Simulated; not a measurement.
# C2H5Br3NNb at 5 levels of theory: results, times and hardware

C2H5Br3NNb has 12 atoms, and is taken here as neutral and with spin multiplicity 3, which need not be its ground state. A run at the B3LYP-D4/def2-TZVP level (307 basis functions) finished in 49 s, on 4 threads of an Arm Neoverse V2, building on an earlier run. Every run below took under five minutes.

Neighbour distances include: Nb–Br 2.48 to 2.50 Å, Nb–N 1.86 Å, C–N 1.40 Å, C–C 1.53 Å. Single points, run with an electronic-structure code. Settings: unrestricted; no search from other starts. Each run used 4 threads of an Arm Neoverse V2.

| Method | Basis | Energy (hartree) | Wall time | Notes |
| --- | --- | --- | --- | --- |
| PBE-D4 | def2-TZVP (307 functions) | −7912.33199 | 17 s | core potential; started from an earlier run |
| r²SCAN-D4 | def2-TZVP (307 functions) | −7913.54150 | 69 s | core potential; started from an earlier run |
| HF | STO-3G (101 functions) | −11481.73686 | 7.0 s |  |
| B3LYP-D4 | def2-TZVP (307 functions) | −7913.75036 | 49 s | core potential; started from an earlier run |
| PBE0-D4 | def2-TZVP (307 functions) | −7912.56578 | 50 s | core potential; started from an earlier run |

No ratio to PBE-D4/def2-TZVP is drawn for r²SCAN-D4/def2-TZVP, B3LYP-D4/def2-TZVP or PBE0-D4/def2-TZVP, because of a start from an earlier run.

The B3LYP-D4/def2-TZVP run was launched with `dft run in.yaml --threads 4 --pin off --events-out ev --progress --plain --max-ram 4787MiB`.

Times are wall-clock times, each measured once on a shared host, where other jobs can slow it. The program was a development build of December 2026, and later builds may differ in speed. Results belong to these settings; their convergence is not shown here.
